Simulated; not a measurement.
# What PBE and PBE0 cost for C2CuNOS

C2CuNOS has 6 atoms, and is taken here with a charge of +1 and with spin multiplicity 2. A run at the PBE0-D4/def2-TZVP level (206 basis functions) took 2.0 min, on 4 threads of an Arm Neoverse V1. Every run below took under five minutes.

Neighbour distances include: Cu–N 1.79 Å, Cu–C 1.78 Å, C–S 1.60 Å, C–O 1.15 Å. Single points, run with an electronic-structure code. Settings: def2-TZVP (206 functions); unrestricted; no search from other starts. Each run used 4 threads of an Arm Neoverse V1.
- BLYP-D4 (started from an earlier run): 17 s; energy −2244.83871 hartree
- PBE-D4 (started from an earlier run): 16 s; energy −2244.11788 hartree
- PBE0-D4: 2.0 min; energy −2244.12018 hartree

No ratio to PBE-D4 is drawn for PBE0-D4, since the runs differ in settings.

The PBE0-D4 run was launched with `dft run in.yaml --threads 4 --pin off --events-out ev --progress --plain --max-ram 4787MiB`.

Each time is the wall time of a single run on a host shared with other jobs, which makes it rough. The times of the program are those of a development build of December 2026. Results belong to these settings; their convergence is not shown here.
